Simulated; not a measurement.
How long does CCSD(T) take for C3H3BFNO?

C3H3BFNO (SMILES Bc1nc(F)co1) has 10 atoms, and is taken here as neutral and with spin multiplicity 1. A run at the CCSD(T)/def2-SVP level (113 basis functions) finished in 23 s, on 2 threads of an AMD EPYC 7R43 (Zen 3). Every run below took under a minute.

Neighbour distances include: C–F 1.32 Å, C–O 1.34 to 1.38 Å, C–N 1.32 to 1.34 Å, C–C 1.38 Å. Single points, run with an electronic-structure code. Each run used 2 threads of an AMD EPYC 7R43 (Zen 3).

Method   Basis                       Energy (hartree)  Correlation energy (hartree)  Wall time  Notes
MP2      def2-TZVPP (259 functions)  −370.11593        −1.23569                      10 s       7 frozen orbitals
CCSD(T)  def2-SVP (113 functions)    −369.49749        −1.05331                      23 s       7 frozen orbitals

No cost ratio is given, since the runs differ in settings.

Another geometry was used too. Neighbour distances include: C–F 1.32 Å, C–O 1.33 to 1.36 Å, C–N 1.32 to 1.34 Å, C–C 1.38 Å. Single point, computed with an electronic-structure code. Settings: def2-SVP (113 functions); no search from other starts. r²SCAN-D4 took 2.6 s on 2 threads of an AMD EPYC 7R43 (Zen 3). Result: energy −370.27427 hartree, HOMO–LUMO gap 3.57 eV.

The CCSD(T)/def2-SVP run was launched with:
    dft run input.yaml --threads 2 --pin off --max-ram 5220MiB --events-out events.jsonl --progress --plain --runs-dir runs

Times are wall-clock times, each measured once on a shared host, where other jobs can slow it. The times of the program are those of a development build of December 2026. Unless noted, its times include a search for a lower state from other starts. The results hold for the settings shown, and need not be converged.
